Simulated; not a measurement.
# The cost of calculations on HfNH3OBr2

HfNH3OBr2 (SMILES [NH2][Hf]([OH])([Br])[Br]) has 8 atoms, and is taken here as neutral and with spin multiplicity 1. A run at the CCSD(T)/def2-SVP level (139 basis functions) needed 28 s, on 4 threads of an Intel Xeon Platinum 8488C (Sapphire Rapids).

Neighbour distances include: Hf–Br 2.52 Å, Hf–O 1.89 Å, Hf–N 2.00 Å, O–H 0.95 Å. Single points, run with an electronic-structure code. Settings: core potential. Each run used 4 threads of an Intel Xeon Platinum 8488C (Sapphire Rapids).

| Method | Basis | Energy (hartree) | Correlation energy (hartree) | HOMO–LUMO gap (eV) | Dipole (D) | Wall time | Notes |
| --- | --- | --- | --- | --- | --- | --- | --- |
| LDA | def2-TZVPP (256 functions) | −5320.23613 | – | 4.51 | – | 1.7 s |  |
| revPBE-D4 | def2-TZVPP (256 functions) | −5328.03463 | – | 4.60 | – | 2.2 s |  |
| B97M-V | def2-TZVPP (256 functions) | −5327.51014 | – | 5.19 | – | 8.0 s |  |
| r²SCAN-D4 | def2-TZVPP (256 functions) | −5328.39206 | – | 5.10 | 3.45 | 5.0 s | also forces |
| HSE06-D4 | def2-TZVPP (256 functions) | −5327.71365 | – | 5.95 | – | 6.5 s |  |
| LC-ωPBE | def2-TZVPP (256 functions) | −5327.68834 | – | 11.69 | – | 4.1 s |  |
| PBE0-D4 | def2-TZVPP (256 functions) | −5327.71229 | – | 6.73 | – | 3.8 s |  |
| B2PLYP | def2-TZVPP (256 functions) | −5327.50310 | – | – | – | 9.0 s | 20 frozen orbitals |
| MP2 | def2-TZVPP (256 functions) | −5325.05618 | −1.32477 | – | – | 5.5 s | 20 frozen orbitals |
| RPA@PBE | def2-TZVPP (256 functions) | −5325.62664 | −1.97575 | – | – | 6.5 s | 20 frozen orbitals |
| CCSD(T) | def2-SVP (139 functions) | −5323.99821 | −1.08139 | – | – | 28 s | 20 frozen orbitals |

With matching settings and hardware, B2PLYP/def2-TZVPP took about 5.4 times as long as LDA/def2-TZVPP, MP2/def2-TZVPP about 3.3 times and RPA@PBE/def2-TZVPP about 3.9 times. No ratio to LDA/def2-TZVPP is drawn for r²SCAN-D4/def2-TZVPP or CCSD(T)/def2-SVP, since the runs differ in settings.

The CCSD(T)/def2-SVP run was launched with `dft run in.yaml --threads 4 --pin off --events-out ev --progress --plain --max-ram 10444MiB`.

Each time is the wall time of a single run on a shared host, where other jobs can slow it. The program was a development build of December 2026, and later builds may differ in speed. Unless noted, its times include a search for a lower state from other starts. The results hold for the settings shown, and need not be converged.
